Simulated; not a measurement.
The cost of calculations on KRuO2

The system is a crystal of composition KRuO2. A run at the r²SCAN level (4 atoms, 12×12×12 k mesh) took 2.4 min, on 1 thread of an Intel Xeon Platinum 8259CL (Cascade Lake). Every run below took under five minutes.

Cell: 4 atoms, space group R-3m, edges of 6.046 Å, angles of 31.1°, 13.06 Å³ per atom. Single points with forces, stress and populations, computed with an electronic-structure code. Settings: a 12×12×12 k mesh; spin-polarised. Hardware for each run: 1 thread of an Intel Xeon Platinum 8259CL (Cascade Lake).

Method  Basis        Gap (eV)  Pressure (GPa)  Largest force (eV/Å)  Net moment (μB)  Wall time  Notes
PBE     PAW, 420 eV  none      0.0             0.000                 0.99             2.4 min    also bands on a path, DOS, Bader charges and fields on a grid
r²SCAN  PAW, 500 eV  none      −3.9            0.022                 1.00             2.4 min

No ratio is drawn from the two times, since the runs differ in settings.

The r²SCAN run was launched with:
    dft run input.yaml --threads 1 --pin off --max-ram 2560MiB --backend cpu --events-out ev --progress --plain --runs-dir out

Each time is the wall time of a single run on a shared host, where other jobs can slow it. The times of the program are those of a development build of December 2026. With spin, its times can include a search for a lower state. Some runs may not have reached the lowest state. The results hold for the settings shown, and need not be converged.
